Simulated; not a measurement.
# What PBE and r²SCAN cost for Pb3SnS4

The system is a crystal of composition Pb3SnS4. A run at the r²SCAN level (8 atoms, 8×8×8 k mesh) took 52 s, on 4 threads of an AMD EPYC 7R43 (Zen 3), building on an earlier run. Every run below took under five minutes.

Cell: 8 atoms, space group Fmm2, edges of 7.328, 6.001 and 7.326 Å, angles of 65.8°, 48.3° and 65.8°, 26.89 Å³ per atom. Single points, run with an electronic-structure code. Settings: an 8×8×8 k mesh; no spin polarisation. Each run used 4 threads of an AMD EPYC 7R43 (Zen 3).

| Method | Basis | Gap (eV) | Pressure (GPa) | Largest force (eV/Å) | Wall time | Notes |
| --- | --- | --- | --- | --- | --- | --- |
| LDA | PAW, 420 eV | none | −4.4 | 0.138 | 2.0 min | also forces, stress, bands on a path, DOS, Bader charges, populations and fields on a grid |
| PBE | PAW, 420 eV | 0.06 | – | – | 43 s | started from an earlier run; also bands on a path |
| r²SCAN | PAW, 500 eV | 0.20 | – | – | 52 s | started from an earlier run; also analysis of states |

No ratio to PBE is drawn for r²SCAN, since the runs differ in settings.

The r²SCAN run was launched with `dft run input.yaml --threads 4 --pin off --max-ram 8192MiB --backend cpu --events-out ev --progress --plain --runs-dir out`.

Each time is the wall time of a single run on a host shared with other jobs, which makes it rough. The times of the program are those of a development build of December 2026. Gaps are read on the k mesh, which can miss the band edges. The results hold for the settings shown, and need not be converged.
